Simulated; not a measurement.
# Timings for C2H8BeGe: HF and r²SCAN

C2H8BeGe (SMILES [CH3][BeH-][GeH+][CH3]) has 12 atoms, and is taken here as neutral and with spin multiplicity 1. A run at the r²SCAN-D4/def2-SVP level (109 basis functions) needed 2.2 s, on 2 threads of an Arm Neoverse V1. Every run below took under ten seconds.

Neighbour distances include: Ge–C 2.01 Å, Be–Ge 2.24 Å, Be–C 1.77 Å, Ge–H 1.60 Å. Single points, run with an electronic-structure code. Each one ran with 2 threads of an Arm Neoverse V1.

| Method | Basis | Energy (hartree) | Wall time | Notes |
| --- | --- | --- | --- | --- |
| r²SCAN-D4 | def2-SVP (109 functions) | −2172.31246 | 2.2 s | no search from other starts |
| HF | STO-3G (41 functions) | −2145.60761 | 0.20 s |  |

No ratio is drawn from the two times, since the runs differ in settings.

The r²SCAN-D4/def2-SVP run was launched with `dft run input.yaml --threads 2 --pin off --max-ram 4350MiB --events-out events.jsonl --progress --plain --runs-dir runs`.

Times are wall-clock times, each measured once on a shared host, where other jobs can slow it. The times of the program are those of a development build of December 2026. Unless noted, its times include a search for a lower state from other starts. Results belong to these settings; their convergence is not shown here.
